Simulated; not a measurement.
How long does r²SCAN take for Li5SbS4?

The system is a crystal of composition Li5SbS4. A relaxation of cell and atoms at the r²SCAN+rVV10 level (10 atoms, 8×8×2 k mesh) took 3.7 min, on 4 threads of an Intel Xeon at 2.5 GHz (Skylake/Cascade Lake).

Starting cell: 10 atoms, space group P4/mmm, edges of 3.260, 3.260 and 16.247 Å, angles of 90°, 17.27 Å³ per atom. Relaxation of cell and atoms, computed with an electronic-structure code. Further output: fields on a grid. Settings: plane waves to 500 eV with PAW; an 8×8×2 k mesh; no spin polarisation. r²SCAN+rVV10 took 3.7 min on 4 threads of an Intel Xeon at 2.5 GHz (Skylake/Cascade Lake). Result: relaxed volume 18.18 Å³/atom, no gap.

Starting cell: 10 atoms, space group P4/mmm, edges of 3.325, 3.325 and 17.048 Å, angles of 90°, 18.85 Å³ per atom. Relaxation of cell and atoms, computed with an electronic-structure code. Settings: plane waves to 420 eV with PAW; a 6×6×2 k mesh; no spin polarisation. PBEsol took 94 s on 4 threads of an Intel Xeon at 2.5 GHz (Skylake/Cascade Lake). Result: relaxed volume 17.27 Å³/atom, no gap.

The r²SCAN+rVV10 run was launched with:
    dft run input.yaml --threads 4 --pin off --max-ram 4608MiB --backend cpu --events-out ev --progress --plain --runs-dir out

Times are wall-clock times, each measured once on a host shared with other jobs, which makes it rough. The times of the program are those of a development build of December 2026. Results belong to these settings; their convergence is not shown here.
